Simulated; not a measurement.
# How long does CCSD(T) take for C2H4BSi?

C2H4BSi has 8 atoms, and is taken here with a charge of −1 and with spin multiplicity 1. A run at the CCSD(T)/def2-TZVPPD level (227 basis functions) needed 1.9 min, on 2 threads of an Intel Xeon 6975P-C (Granite Rapids).

Neighbour distances include: Si–C 1.85 to 1.98 Å, B–Si 1.92 Å, B–C 1.39 to 1.54 Å, Si–H 1.51 Å. Single points, computed with an electronic-structure code. Settings: def2-TZVPPD (227 functions). Hardware for each run: 2 threads of an Intel Xeon 6975P-C (Granite Rapids).

| Method | Energy (hartree) | Correlation energy (hartree) | HOMO–LUMO gap (eV) | Wall time | Notes |
| --- | --- | --- | --- | --- | --- |
| PBE-D4 | −392.64060 | – | – | 1.6 s |  |
| r²SCAN-D4 | −392.84056 | – | – | 2.7 s |  |
| B3LYP-D4 | −392.96650 | – | – | 2.2 s |  |
| PBE0-D4 | −392.67808 | – | 4.34 | 2.0 s |  |
| ωB97M-V | −392.85904 | – | – | 6.0 s |  |
| CCSD(T) | −392.23710 | −0.62896 | – | 1.9 min | 8 frozen orbitals |

At the same numerical settings on the same kind of machine, r²SCAN-D4 took about 1.6 times as long as PBE-D4, ωB97M-V about 3.6 times and CCSD(T) about 68 times.

The CCSD(T) run was launched with `dft run in.yaml --threads 2 --pin off --events-out ev --progress --plain --max-ram 4352MiB`.

Each time is the wall time of a single run on a shared host, where other jobs can slow it. The times of the program are those of a development build of December 2026. Unless noted, its times include a search for a lower state from other starts. Results belong to these settings; their convergence is not shown here.
